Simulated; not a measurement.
# The cost of calculations on C5H6GeN2

C5H6GeN2 (SMILES N#CC1=[CH][GeH]([NH2])[CH]=C1) has 14 atoms, and is taken here as neutral and with spin multiplicity 1. A run at the CCSD(T)/def2-SVP level (160 basis functions) took 67 s, on 4 threads of an Arm Neoverse V1. Every run below took under five minutes.

Neighbour distances include: Ge–N 1.85 Å, Ge–C 1.96 to 1.97 Å, C–N 1.17 Å, C–C 1.35 to 1.50 Å. Single points, run with an electronic-structure code. Hardware for each run: 4 threads of an Arm Neoverse V1.

| Method | Basis | Energy (hartree) | Correlation energy (hartree) | Wall time | Notes |
| --- | --- | --- | --- | --- | --- |
| MP2 | def2-TZVPP (349 functions) | −2378.60201 | −1.43031 | 16 s | 16 frozen orbitals |
| CCSD(T) | def2-SVP (160 functions) | −2377.84463 | −1.28286 | 67 s | 16 frozen orbitals |

No ratio is drawn from the two times, since the runs differ in settings.

Another geometry was used too. Neighbour distances include: Ge–N 1.82 Å, Ge–C 1.96 to 1.98 Å, C–N 1.15 Å, C–C 1.33 to 1.47 Å. Single point, run with an electronic-structure code. Settings: def2-SVP (160 functions); no search from other starts. r²SCAN-D4 took 2.5 s on 4 threads of an Arm Neoverse V1. Result: energy −2379.93159 hartree.

The CCSD(T)/def2-SVP run was launched with `dft run input.yaml --threads 4 --pin off --max-ram 7830MiB --events-out events.jsonl --progress --plain --runs-dir runs`.

Times are wall-clock times, each measured once on a host shared with other jobs, which makes it rough. The program was a development build of December 2026, and later builds may differ in speed. Unless noted, its times include a search for a lower state from other starts. The results hold for the settings shown, and need not be converged.
